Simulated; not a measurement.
How long does RPA@HF take for Na5?

Na5 has 5 atoms, and is taken here with a charge of +1 and with spin multiplicity 1. A run at the RPA@HF/6-31G level (65 basis functions) needed 0.90 s, on 4 threads of an Arm Neoverse V2. Every run below took under ten seconds.

Neighbour distances: Na–Na 3.43 to 3.59 Å. Single points, computed with an electronic-structure code. Settings: def2-TZVP (160 functions); no search from other starts; started from an earlier run. Each run used 4 threads of an Arm Neoverse V2.

Method  Energy (hartree)  HOMO–LUMO gap (eV)  Wall time
PBE     −810.74559        0.52                1.4 s
r²SCAN  −811.15599        0.65                3.2 s
PBE0    −810.81400        1.42                1.9 s

No ratio to PBE is drawn for r²SCAN or PBE0, because of a start from an earlier run.

Another geometry was used too. Neighbour distances: Na–Na 3.33 to 3.76 Å. The geometry need not be a minimum. Single point, run with an electronic-structure code. Settings: 6-31G (65 functions); unrestricted; no search from other starts; density fitting; scalar-relativistic. RPA@HF (5 frozen orbitals) took 0.90 s on 4 threads of an Arm Neoverse V2. Result: energy −810.10698 hartree, correlation energy −0.05072 hartree.

⟨S²⟩ of the unrestricted determinant reaches 0.85, against 0.00 for a pure spin state.

The RPA@HF/6-31G run was launched with:
    dft run in.yaml --threads 4 --pin off --events-out ev --progress --plain --max-ram 3916MiB

Each time is the wall time of a single run on a shared host, where other jobs can slow it. The program was a development build of December 2026, and later builds may differ in speed. The results hold for the settings shown, and need not be converged.
